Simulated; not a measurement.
# Mg3H12S3: results and run times by method

Mg3H12S3 has 18 atoms, and is taken here with a charge of +1 and with spin multiplicity 2. A run at the RPA@HF/def2-SVPD level (240 basis functions) needed 87 s, on 4 threads of an Intel Xeon 6975P-C (Granite Rapids). Every run below took under five minutes.

Neighbour distances: Mg–S 2.89 Å, S–H 1.36 Å, Mg–H 1.73 Å. Single points, computed with an electronic-structure code. Settings: unrestricted. Each one ran with 4 threads of an Intel Xeon 6975P-C (Granite Rapids).

| Method | Basis | Energy (hartree) | Correlation energy (hartree) | Wall time | Notes |
| --- | --- | --- | --- | --- | --- |
| PBE-D4 | def2-TZVP (279 functions) | −1800.78280 | – | 3.8 s | no search from other starts; started from an earlier run |
| BHLYP-D4 | def2-TZVP (279 functions) | −1801.64815 | – | 16 s | no search from other starts; started from an earlier run |
| PBE0-D4 | def2-TZVP (279 functions) | −1800.92498 | – | 12 s | no search from other starts |
| RPA@HF | def2-SVPD (240 functions) | −1798.30729 | −0.88436 | 87 s | no frozen orbitals |

No ratio to PBE-D4/def2-TZVP is drawn for BHLYP-D4/def2-TZVP, PBE0-D4/def2-TZVP or RPA@HF/def2-SVPD, because of different settings or a start from an earlier run.

The RPA@HF/def2-SVPD run was launched with `dft run in.yaml --threads 4 --pin off --events-out ev --progress --plain --max-ram 4787MiB`.

Times are wall-clock times, each measured once on a shared host, where other jobs can slow it. The times of the program are those of a development build of December 2026. Unless noted, its times include a search for a lower state from other starts. Results belong to these settings; their convergence is not shown here.
